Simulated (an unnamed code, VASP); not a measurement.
# NbIr at 5 levels of theory: results, times and hardware

The system is a crystal of composition NbIr. A relaxation of cell and atoms at the PBE0 level (2 atoms, 4×4×4 k mesh) needed 28 s in the unnamed code, on 2 threads of an Arm Neoverse V2.

Starting cell: 2 atoms, space group Pm-3m, edges of 3.210 Å, angles of 90°, 16.54 Å³ per atom. Relaxations of cell and atoms, run with the unnamed code. Settings: plane waves to 420 eV with PAW; no spin polarisation.

| Method | k mesh | Relaxed volume (Å³/atom) | Gap (eV) | Wall time | Hardware |
| --- | --- | --- | --- | --- | --- |
| PBE | 8×8×8 | 16.55 | none | 4.1 s | 2 threads, Arm Neoverse V1 |
| RPBE | 8×8×8 | 16.78 | none | 4.7 s | 2 threads, Arm Neoverse V1 |
| HF | 4×4×4 | 16.58 | none | 1.9 min | 1 × NVIDIA H100 + 2 threads, AMD EPYC 7R13 (Zen 3) |
| PBE0 | 4×4×4 | 16.17 | none | 28 s | 2 threads, Arm Neoverse V2 |

No ratio to PBE is drawn for PBE0, since the runs differ in hardware and settings.

Starting cell: 2 atoms, space group Pm-3m, edges of 3.195 Å, angles of 90°, 16.30 Å³ per atom. Relaxation of cell and atoms, computed with VASP 6.6.1. Settings: plane waves to 550 eV with PAW (Ir, Nb_sv); a 14×14×14 k mesh; no spin polarisation. r²SCAN result: relaxed volume 16.34 Å³/atom, no gap.

The PBE0 run was launched with `dft run input.yaml --threads 2 --pin off --max-ram 5632MiB --backend cpu --events-out ev --progress --plain --runs-dir out`.

Times are wall-clock times, each measured once on a shared host, where other jobs can slow it. Other jobs may have used the GPU too. The times of the unnamed code are those of a development build of December 2026. The 4×4×4 mesh is coarse, and a denser one would cost more. The results hold for the settings shown, and need not be converged.
